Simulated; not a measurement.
# Li4Br3 at 6 levels of theory: results, times and hardware

Li4Br3 has 7 atoms, and is taken here with a charge of +1 and with spin multiplicity 1. A run at the CCSD(T)/def2-SVP level (132 basis functions) took 26 s, on 4 threads of an Arm Neoverse V1, building on an earlier run. Every run below took under a minute.

Neighbour distances: Li–Br 2.26 to 2.38 Å. Single points, computed with an electronic-structure code. Settings: no search from other starts; started from an earlier run. Each one ran with 4 threads of an Arm Neoverse V1.

| Method | Basis | Energy (hartree) | Correlation energy (hartree) | HOMO–LUMO gap (eV) | Wall time | Notes |
| --- | --- | --- | --- | --- | --- | --- |
| PBE-D4 | def2-TZVP (200 functions) | −7751.45473 | – | 4.47 | 2.6 s | also forces |
| B97M-V | def2-TZVP (200 functions) | −7751.43035 | – | 5.02 | 10 s |  |
| r²SCAN-D4 | def2-TZVP (200 functions) | −7752.65587 | – | 5.68 | 4.7 s |  |
| HF | def2-TZVP (200 functions) | −7747.26480 | – | 10.43 | 2.1 s |  |
| PBE0-D4 | def2-TZVP (200 functions) | −7751.74867 | – | 6.25 | 4.0 s |  |
| CCSD(T) | def2-SVP (132 functions) | −7747.04779 | −0.74139 | – | 26 s | 27 frozen orbitals |

No ratio to PBE-D4/def2-TZVP is drawn for the higher levels, since the runs differ in settings.

The CCSD(T)/def2-SVP run was launched with `dft run in.yaml --threads 4 --pin off --events-out ev --progress --plain --max-ram 3916MiB`.

Each time is the wall time of a single run on a host shared with other jobs, which makes it rough. The program was a development build of December 2026, and later builds may differ in speed. Results belong to these settings; their convergence is not shown here.
